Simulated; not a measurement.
# Timings for C2H3KTe: PBE0 and CCSD(T)

C2H3KTe (SMILES C1[CH]2[K-][Te+]12) has 7 atoms, and is taken here as neutral and with spin multiplicity 1. A run at the CCSD(T)/def2-TZVP level (163 basis functions) finished in 78 s, on 2 threads of an Arm Neoverse V1. Every run below took under five minutes.

Neighbour distances include: K–Te 3.35 Å, C–Te 2.30 to 2.39 Å, K–C 2.72 Å, C–C 1.44 Å. Single points, computed with an electronic-structure code. Settings: core potential. Each run used 2 threads of an Arm Neoverse V1.

| Method | Basis | Energy (hartree) | Correlation energy (hartree) | HOMO–LUMO gap (eV) | Dipole (D) | Wall time | Notes |
| --- | --- | --- | --- | --- | --- | --- | --- |
| PBE0 | def2-TZVPD (196 functions) | −945.70450 | – | 3.51 | 8.29 | 7.8 s | also forces |
| CCSD(T) | def2-TZVP (163 functions) | −944.61624 | −0.98779 | – | – | 78 s | 11 frozen orbitals |

No ratio is drawn from the two times, since the runs differ in settings.

The CCSD(T)/def2-TZVP run was launched with `dft run input.yaml --threads 2 --pin off --max-ram 4350MiB --events-out events.jsonl --progress --plain --runs-dir runs`.

Each time is the wall time of a single run on a shared host, where other jobs can slow it. The program was a development build of December 2026, and later builds may differ in speed. Unless noted, its times include a search for a lower state from other starts. The results hold for the settings shown, and need not be converged.
